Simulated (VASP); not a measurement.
PtAl: results and run times by method

The system is a periodic cell of composition PtAl. A run at the r²SCAN level (32 atoms, 5×5×5 k mesh) finished in 20 min in VASP, with 4 MPI ranks on an AMD EPYC 7R13 (Zen 3).

Cell: 32 atoms, space group P2_13, edges of 8.451 Å, angles of 109.5°, 14.52 Å³ per atom. Single points with forces, stress and field gradients, run with VASP 6.6.1. Settings: a 5×5×5 k mesh; no spin polarisation.

Method  Basis                 Gap (eV)  Pressure (GPa)  Largest force (eV/Å)  Wall time  Hardware
PBEsol  PAW (Al, Pt), 400 eV  none      −1.4            0.064                 81 s       1 × NVIDIA H100 + 1 MPI rank, AMD EPYC 7R13 (Zen 3)
r²SCAN  PAW (Al, Pt), 440 eV  none      −0.2            0.009                 20 min     4 MPI ranks, AMD EPYC 7R13 (Zen 3)

No cost ratio is given, since the runs differ in hardware and settings. The time of r²SCAN includes a first step with PBE, which took 4.4 min.

Each step of the r²SCAN run was launched with:
    mpirun -np 4 vasp_std > vasp.out

Times are wall-clock times, each measured once on a host shared with other jobs, which makes it rough. Other jobs may have used the GPU too. The results hold for the settings shown, and need not be converged.
